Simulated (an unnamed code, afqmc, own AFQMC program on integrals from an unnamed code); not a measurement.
What PBE and B2PLYP cost for TiCl

TiCl has 2 atoms, and is taken here as neutral and with spin multiplicity 2. A run at the B2PLYP/def2-QZVPP level (163 basis functions) took 18 s in the unnamed code, on one NVIDIA H100 GPU and 2 threads of an AMD EPYC 7R13 (Zen 3).

Neighbour distances: Ti–Cl 2.21 Å. Single points, run with the unnamed code.

Method    Basis                       Energy (hartree)  Correlation energy (hartree)  Wall time  Hardware                                            Notes
PBE       def2-SVP (49 functions)     −1308.95830       –                             32 s       1 thread, Arm Neoverse V2                           unrestricted
B97M-V    def2-SVP (49 functions)     −1309.04226       –                             5.4 min    1 thread, Arm Neoverse V2                           unrestricted
r²SCAN    def2-SVP (49 functions)     −1309.31695       –                             57 s       1 thread, Arm Neoverse V2                           unrestricted
HF        def2-SVP (49 functions)     −1307.71387       –                             4.9 s      1 thread, Arm Neoverse V2                           unrestricted
B3LYP     def2-SVP (49 functions)     −1309.40911       –                             23 s       1 thread, Arm Neoverse V2                           unrestricted
PBE0      def2-SVP (49 functions)     −1309.02371       –                             23 s       1 thread, Arm Neoverse V2                           unrestricted
ωB97M-V   def2-SVP (49 functions)     −1309.30459       –                             1.8 min    1 thread, Arm Neoverse V2                           unrestricted
B2PLYP    def2-SVP (49 functions)     −1308.97538       –                             54 s       1 thread, Arm Neoverse V2                           14 frozen orbitals; unrestricted
B2PLYP    def2-QZVPP (163 functions)  −1309.30996       –                             18 s       1 × NVIDIA H100 + 2 threads, AMD EPYC 7R13 (Zen 3)  14 frozen orbitals; unrestricted
RPA@PBE   def2-SVP (49 functions)     −1307.99782       −0.35980                      27 s       1 thread, Arm Neoverse V2                           14 frozen orbitals; unrestricted
CCSDT(Q)  def2-SVP (49 functions)     −1307.89950       −0.23452                      58 s       1 thread, Arm Neoverse V2                           14 frozen orbitals; restricted open-shell

No ratio to PBE/def2-SVP is drawn for the higher levels, because of different hardware or settings or searches for a lower state. ⟨S²⟩ of the unrestricted determinant reaches 1.75, against 0.75 for a pure spin state. The T1 diagnostic reaches 0.052, so coupled cluster is less dependable here than usual.

Another geometry was used too. No bond of normal length joins Ti and Cl, which come within 7.58 Å. The geometry need not be a minimum. Single point, computed with afqmc (an in-house AFQMC program). Settings: def2-SVP (49 functions); unrestricted; 11 correlated electrons; integrals made beforehand. AFQMC/CISD (phaseless, with the CISD trial state; statistical error 0.39 millihartree) result: energy −1307.77506 hartree.

The B2PLYP/def2-QZVPP run was launched with:
    dft run in.yaml --threads 2 --pin off --events-out ev --progress --plain --max-ram 24576MiB --backend cuda --devices 0, --max-vram 18GiB

Each time is the wall time of a single run on a shared host, where other jobs can slow it. Other jobs may have used the GPU too. The times of the unnamed code are those of a development build of December 2026. Unless noted, its times include a search for a lower state from other starts. Results belong to these settings; their convergence is not shown here.
